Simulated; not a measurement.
# MgH2O2 at 4 levels of theory: results, times and hardware

MgH2O2 has 5 atoms, and is taken here with a charge of −1 and with spin multiplicity 2. A run at the CCSD(T)/def2-TZVPD level (133 basis functions) took 41 s, on 4 threads of an Arm Neoverse V2, building on an earlier run. Every run below took under a minute.

Neighbour distances: Mg–O 1.77 Å, O–H 0.95 Å. Single points, computed with an electronic-structure code. Settings: def2-TZVPD (133 functions); unrestricted. Each run used 4 threads of an Arm Neoverse V2.

| Method | Energy (hartree) | Correlation energy (hartree) | Wall time | Notes |
| --- | --- | --- | --- | --- |
| PBE-D4 | −351.60275 | – | 1.2 s | no search from other starts; started from an earlier run |
| r²SCAN-D4 | −351.78228 | – | 2.5 s | no search from other starts; started from an earlier run |
| PBE0-D4 | −351.61287 | – | 2.4 s |  |
| CCSD(T) | −351.36694 | −0.73912 | 41 s | 3 frozen orbitals; no search from other starts; started from an earlier run |

No ratio to PBE-D4 is drawn for r²SCAN-D4, PBE0-D4 or CCSD(T), because of different settings or a start from an earlier run. The highest filled level lies above zero in at least one run, where the extra charge is then held only by the finite basis.

The CCSD(T) run was launched with `dft run in.yaml --threads 4 --pin off --events-out ev --progress --plain --max-ram 3916MiB`.

Each time is the wall time of a single run on a host shared with other jobs, which makes it rough. The times of the program are those of a development build of December 2026. Unless noted, its times include a search for a lower state from other starts. Results belong to these settings; their convergence is not shown here.
